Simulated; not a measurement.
How long does CCSD(T) take for CH3SiSn?

CH3SiSn (SMILES C[Si]#[Sn+]) has 6 atoms, and is taken here with a charge of +1 and with spin multiplicity 3, which need not be its ground state. A run at the CCSD(T)/def2-TZVPP level (165 basis functions) took 1.9 min, on 2 threads of an Arm Neoverse V2. Every run below took under five minutes.

Neighbour distances: Sn–Si 2.49 Å, Si–C 1.84 Å, C–H 1.09 Å. Single points, run with an electronic-structure code. Settings: unrestricted; core potential. Each one ran with 2 threads of an Arm Neoverse V2.

Method   Basis                       Energy (hartree)  Correlation energy (hartree)  Wall time  Notes
PBE0     def2-TZVPD (163 functions)  −543.26085        –                             4.5 s      also forces
CCSD(T)  def2-TZVPP (165 functions)  −542.23721        −0.58279                      1.9 min    10 frozen orbitals

No ratio is drawn from the two times, since the runs differ in settings.

The CCSD(T)/def2-TZVPP run was launched with:
    dft run input.yaml --threads 2 --pin off --max-ram 4350MiB --events-out events.jsonl --progress --plain --runs-dir runs

Times are wall-clock times, each measured once on a host shared with other jobs, which makes it rough. The times of the program are those of a development build of December 2026. Unless noted, its times include a search for a lower state from other starts. The results hold for the settings shown, and need not be converged.
